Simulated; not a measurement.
# Timings for BSiNH3: HF and r²SCAN

BSiNH3 (SMILES [BH3-][Si+]=[N]) has 6 atoms, and is taken here as neutral and with spin multiplicity 2. A run at the r²SCAN-D4/def2-SVP level (61 basis functions) finished in 23 s, on 1 thread of an Arm Neoverse V1.

Neighbour distances: Si–N 1.57 Å, B–Si 1.96 Å, B–H 1.20 Å. Single points, run with an electronic-structure code. Settings: unrestricted. Hardware for each run: 1 thread of an Arm Neoverse V1.
- r²SCAN-D4 (def2-SVP, 61 functions; no search from other starts): 23 s; energy −370.50166 hartree
- HF (STO-3G, 22 functions): 0.42 s; energy −365.31074 hartree

No ratio is drawn from the two times, since the runs differ in settings. ⟨S²⟩ of the unrestricted determinant reaches 1.20, against 0.75 for a pure spin state.

The r²SCAN-D4/def2-SVP run was launched with `dft run input.yaml --threads 1 --pin off --max-ram 2610MiB --events-out events.jsonl --progress --plain --runs-dir runs`.

Times are wall-clock times, each measured once on a host shared with other jobs, which makes it rough. The times of the program are those of a development build of December 2026. Unless noted, its times include a search for a lower state from other starts. Results belong to these settings; their convergence is not shown here.
